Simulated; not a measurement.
# Timings for C2H3BZn: PBE0 and r²SCAN0

C2H3BZn (SMILES C#C[BH][ZnH]) has 7 atoms, and is taken here as neutral and with spin multiplicity 3, which need not be its ground state. A run at the r²SCAN0/aug-pcseg-2 level (288 basis functions) needed 29 s, on 2 threads of an Arm Neoverse V2. Every run below took under a minute.

Neighbour distances include: Zn–B 2.17 Å, C–C 1.13 Å, B–C 1.50 Å, Zn–H 1.46 Å. The geometry need not be a minimum. Single point, computed with an electronic-structure code. Settings: aug-pcseg-2 (288 functions); unrestricted; scalar-relativistic. r²SCAN0 took 29 s on 2 threads of an Arm Neoverse V2. Result: energy −1895.27313 hartree.

Another geometry was used too. Neighbour distances include: Zn–B 1.97 Å, C–C 1.35 Å, B–C 1.52 Å, Zn–H 1.49 Å. The geometry need not be a minimum. Single point, run with an electronic-structure code. Settings: 6-31G (60 functions); restricted open-shell. PBE0 took 3.7 s on 2 threads of an Arm Neoverse V2. Result: energy −1881.30477 hartree.

The r²SCAN0/aug-pcseg-2 run was launched with `dft run in.yaml --threads 2 --pin off --events-out ev --progress --plain --max-ram 4352MiB`.

Each time is the wall time of a single run on a shared host, where other jobs can slow it. The times of the program are those of a development build of December 2026. Unless noted, its times include a search for a lower state from other starts. The results hold for the settings shown, and need not be converged.
